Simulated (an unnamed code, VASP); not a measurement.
How long does G₀W₀@PBE take for Rb2S?

The system is a crystal of composition Rb2S. A run at the G₀W₀@PBE level (3 atoms, 4×4×4 k mesh) took 14 min in the unnamed code, on 2 threads of an Intel Xeon Platinum 8375C (Ice Lake).

Cell: 3 atoms, space group Fm-3m, edges of 5.494 Å, angles of 60°, 39.08 Å³ per atom. Single points, run with the unnamed code. Settings: no spin polarisation.

Method      Basis        k mesh  Gap (eV)  Pressure (GPa)  Wall time  Hardware                                            Notes
PBE         PAW, 420 eV  4×4×4   2.02      0.4             0.91 s     4 threads, Arm Neoverse N1                          also forces and stress
r²SCAN      PAW, 500 eV  6×6×6   2.36      0.0             4.7 s      2 threads, Intel Xeon Platinum 8375C (Ice Lake)     also forces, stress and bands on a path
HF          PAW, 420 eV  4×4×4   8.45      2.0             49 s       2 threads, Intel Xeon Platinum 8375C (Ice Lake)     also forces, stress and bands on a path
HSE06       PAW, 420 eV  4×4×4   2.92      0.1             62 s       2 threads, Intel Xeon Platinum 8375C (Ice Lake)     also forces, stress and bands on a path
HSE06       PAW, 420 eV  4×4×4   2.92      0.1             25 s       1 × NVIDIA H100 + 2 threads, AMD EPYC 7R13 (Zen 3)  also forces, stress, bands on a path and fields on a grid
PBE0        PAW, 420 eV  4×4×4   3.62      0.1             59 s       2 threads, Intel Xeon Platinum 8375C (Ice Lake)     also forces, stress, bands on a path and fields on a grid
G₀W₀@HSE06  PAW, 420 eV  4×4×4   3.97      –               8.2 min    2 threads, Arm Neoverse V2                          440 empty bands; screening to 140 eV; contour deformation
G₀W₀@LDA    PAW, 420 eV  4×4×4   3.33      –               2.9 min    2 threads, Arm Neoverse V2                          440 empty bands; screening to 140 eV; contour deformation
G₀W₀@PBE    PAW, 420 eV  4×4×4   3.49      –               14 min     2 threads, Intel Xeon Platinum 8375C (Ice Lake)     868 empty bands; screening to 220 eV; contour deformation

At the same numerical settings on the same kind of machine, HSE06 (CPU) took about 1.3 times as long as HF. No ratio to HF is drawn for the other higher levels, since the runs differ in hardware or settings. The gap is 0.90 eV wider with HSE06 (CPU) than with PBE. The 3.97 eV of G₀W₀@HSE06 is a quasiparticle gap; its starting point has 2.92 eV.

The starting cell is the same as above. Relaxation of cell and atoms, computed with VASP 6.6.1. Settings: plane waves to 500 eV with PAW (Rb_sv, S); a 4×4×4 k mesh; no spin polarisation. HSE06 result: relaxed volume 39.32 Å³/atom, gap 2.90 eV.

HSE06 includes a first relaxation with PBE.

Starting cell: 3 atoms, space group Fm-3m, edges of 5.538 Å, angles of 60°, 40.04 Å³ per atom. Relaxations of cell and atoms, run with the unnamed code. Settings: a 6×6×6 k mesh; no spin polarisation. Each run used 2 threads of an Intel Xeon Platinum 8259CL (Cascade Lake).

Method  Basis        Relaxed volume (Å³/atom)  Gap (eV)  Wall time  Notes
PBEsol  PAW, 420 eV  37.65                     2.00      5.9 s      also fields on a grid
r²SCAN  PAW, 500 eV  39.08                     2.36      12 s

No cost ratio is given, since the runs differ in settings.

The G₀W₀@PBE run was launched with:
    dft run input.yaml --threads 2 --pin off --max-ram 2211MiB --backend cpu --events-out ev --progress --plain --runs-dir out

Each time is the wall time of a single run on a host shared with other jobs, which makes it rough. Other jobs may have used the GPU too. The unnamed code was a development build of December 2026, and later builds may differ in speed. Gaps are read on the k mesh, which can miss the band edges. The results hold for the settings shown, and need not be converged.
